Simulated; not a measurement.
How long does CCSD(T) take for BNH?

BNH has 3 atoms, and is taken here as neutral and with spin multiplicity 6, which need not be its ground state. A run at the CCSD(T)/def2-QZVPP level (144 basis functions) needed 7.0 s, on 4 threads of an Arm Neoverse V1. Every run below took under a minute.

Neighbour distances: B–N 1.47 Å, N–H 1.03 Å. Single points, computed with an electronic-structure code.

Method    Basis                       Energy (hartree)  Correlation energy (hartree)  Dipole (D)  Wall time  Hardware                                       Notes
PBE       cc-pVDZ (33 functions)      −79.63472         –                             –           0.72 s     1 thread, AMD EPYC 7B13 (Zen 3)                unrestricted
r²SCAN    cc-pVDZ (33 functions)      −79.71584         –                             4.92        0.96 s     1 thread, AMD EPYC 7B13 (Zen 3)                unrestricted; also forces
HF        cc-pVDZ (33 functions)      −79.38501         –                             –           1.3 s      1 thread, AMD EPYC 7B13 (Zen 3)                unrestricted
B3LYP     cc-pVDZ (33 functions)      −79.74090         –                             –           0.45 s     1 thread, AMD EPYC 7B13 (Zen 3)                unrestricted
HSE06     cc-pVDZ (33 functions)      −79.64940         –                             –           0.51 s     1 thread, AMD EPYC 7B13 (Zen 3)                unrestricted
ωB97M-V   cc-pVDZ (33 functions)      −79.70232         –                             4.97        1.6 s      1 thread, AMD EPYC 7B13 (Zen 3)                unrestricted; also forces
PBE-QIDH  cc-pVDZ (33 functions)      −79.62707         –                             –           0.54 s     1 thread, AMD EPYC 7B13 (Zen 3)                2 frozen orbitals; unrestricted
MP2       STO-3G (11 functions)       −78.34147         −0.02183                      –           0.09 s     1 thread, AMD EPYC 7B13 (Zen 3)                2 frozen orbitals; unrestricted; scalar-relativistic
RPA@PBE   cc-pVDZ (33 functions)      −79.63234         −0.25730                      –           0.94 s     1 thread, AMD EPYC 7B13 (Zen 3)                2 frozen orbitals; unrestricted
CCSD(T)   cc-pVDZ (33 functions)      −79.53761         −0.15259                      –           1.2 s      1 thread, AMD EPYC 7B13 (Zen 3)                2 frozen orbitals; unrestricted; also forces
CCSD(T)   def2-QZVPP (144 functions)  −79.61652         −0.20428                      –           7.0 s      4 threads, Arm Neoverse V1                     2 frozen orbitals; unrestricted
CCSDT     cc-pVDZ (33 functions)      −79.53804         −0.15784                      –           24 s       1 thread, AMD EPYC 7B13 (Zen 3)                2 frozen orbitals; restricted open-shell; also forces
CCSDT(Q)  cc-pVDZ (33 functions)      −79.53824         −0.15322                      –           7.0 s      1 thread, AMD EPYC 7B13 (Zen 3)                2 frozen orbitals; unrestricted
CCSDTQ    6-31G (20 functions)        −79.43383         −0.08599                      –           14 s       1 thread, Intel Xeon 6975P-C (Granite Rapids)  2 frozen orbitals; unrestricted
full CI   6-31G (20 functions)        −79.43377         –                             –           16 s       1 thread, Intel Xeon 6975P-C (Granite Rapids)  2 frozen orbitals; restricted open-shell

No ratio to PBE/cc-pVDZ is drawn for the higher levels, because of different hardware or settings or searches for a lower state. CCSDT(Q)/cc-pVDZ lies 0.63 millihartree below CCSD(T)/cc-pVDZ.

The CCSD(T)/def2-QZVPP run was launched with:
    dft run in.yaml --threads 4 --pin off --events-out ev --progress --plain --max-ram 9574MiB

Each time is the wall time of a single run on a shared host, where other jobs can slow it. The times of the program are those of a development build of December 2026. Unless noted, its times include a search for a lower state from other starts. Results belong to these settings; their convergence is not shown here.
